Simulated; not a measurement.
# AgSiNH5 at 6 levels of theory: results, times and hardware

AgSiNH5 has 8 atoms, and is taken here with a charge of +1 and with spin multiplicity 1. A run at the CCSD(T)/def2-TZVPPD level (226 basis functions) needed 30 s, on 4 threads of an AMD EPYC 9R45 (Zen 5). Every run below took under a minute.

Neighbour distances include: Ag–Si 3.13 Å, Ag–N 1.98 Å, Si–N 1.82 Å, Si–H 1.48 Å. Single points, run with an electronic-structure code. Settings: def2-TZVPPD (226 functions); core potential. Hardware for each run: 4 threads of an AMD EPYC 9R45 (Zen 5).
- PBE-D4: 0.65 s; energy −493.83905 hartree
- r²SCAN-D4: 1.1 s; energy −494.04038 hartree
- B3LYP-D4: 0.90 s; energy −494.13929 hartree
- PBE0-D4: 0.80 s; energy −493.86132 hartree, HOMO–LUMO gap 5.79 eV
- ωB97M-V: 2.2 s; energy −493.93431 hartree
- CCSD(T) (6 frozen orbitals): 30 s; energy −493.29687 hartree, correlation energy −1.03681 hartree

At the same numerical settings on the same kind of machine, ωB97M-V took about 2.1 times as long as r²SCAN-D4, and CCSD(T) about 28 times. No ratio to r²SCAN-D4 is drawn for B3LYP-D4 or PBE0-D4, because of a very short run.

The CCSD(T) run was launched with `dft run in.yaml --threads 4 --pin off --events-out ev --progress --plain --max-ram 9574MiB`.

Each time is the wall time of a single run on a shared host, where other jobs can slow it. The program was a development build of December 2026, and later builds may differ in speed. Unless noted, its times include a search for a lower state from other starts. The results hold for the settings shown, and need not be converged.
